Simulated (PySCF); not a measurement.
# C5H7F3Si: results and run times by method

C5H7F3Si (SMILES FC(F)(F)C1C=CC[SiH2]1) has 16 atoms, and is taken here as neutral and with spin multiplicity 1. A TDDFT calculation at the PBE0/def2-SVPD level (249 basis functions) took 51 s in PySCF, on 1 thread of an Arm Neoverse V2.

Neighbour distances include: Si–C 1.91 to 1.92 Å, C–F 1.35 Å, C–C 1.32 to 1.50 Å, Si–H 1.46 Å. TDDFT calculations with polarisability, computed with PySCF 2.14.0 (with in-house routines). Settings: density fitting.

| Method | Basis | Lowest singlet excitation (eV) | HOMO–LUMO gap (eV) | Wall time | Hardware | Notes |
| --- | --- | --- | --- | --- | --- | --- |
| HSE06 | STO-3G (56 functions) | 7.96 | 7.97 | 21 s | 1 thread, Arm Neoverse V1 | 3 singlets and 5 triplets |
| PBE0 | def2-SVPD (249 functions) | 6.84 | 7.65 | 51 s | 1 thread, Arm Neoverse V2 | 6 singlets and 2 triplets |

No ratio is drawn from the two times, since the runs differ in hardware and settings.

Each time is the wall time of a single run on a host shared with other jobs, which makes it rough. Results belong to these settings; their convergence is not shown here.
